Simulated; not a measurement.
What PBE and HSE06 cost for B18N17Cl

The system is a supercell of composition B18N17Cl with a charge of +2 per cell. A run at the HSE06 level (36 atoms, 1×1×1 shifted k mesh) needed 14 s, on 8 threads of an Arm Neoverse V1, building on an earlier run. Every run below took under a minute.

Cell: 36 atoms, edges of 7.465, 7.465 and 6.495 Å, angles of 90°, 90° and 120°, 8.71 Å³ per atom. Single points with forces, computed with an electronic-structure code. Settings: a 1×1×1 shifted k mesh; no spin polarisation. Hardware for each run: 8 threads of an Arm Neoverse V1.

Method  Basis                         Gap (eV)  Largest force (eV/Å)  Wall time  Notes
PBE     PAW (an earlier set), 550 eV  2.90      0.024                 2.4 s
r²SCAN  PAW (an earlier set), 500 eV  3.37      0.310                 3.7 s
HSE06   PAW (an earlier set), 420 eV  4.19      0.308                 14 s       started from an earlier run; also populations and analysis of states

No ratio to PBE is drawn for r²SCAN or HSE06, since the runs differ in settings.

The HSE06 run was launched with:
    dft run input.yaml --threads 8 --pin off --max-ram 19783MiB --backend cpu --events-out ev --progress --plain --runs-dir out

Times are wall-clock times, each measured once on a host shared with other jobs, which makes it rough. The times of the program are those of a development build of December 2026. Gaps lie between the cell's highest filled and lowest empty level on the k mesh. The 1×1×1 mesh is coarse, and a denser one would cost more. Results belong to these settings; their convergence is not shown here.
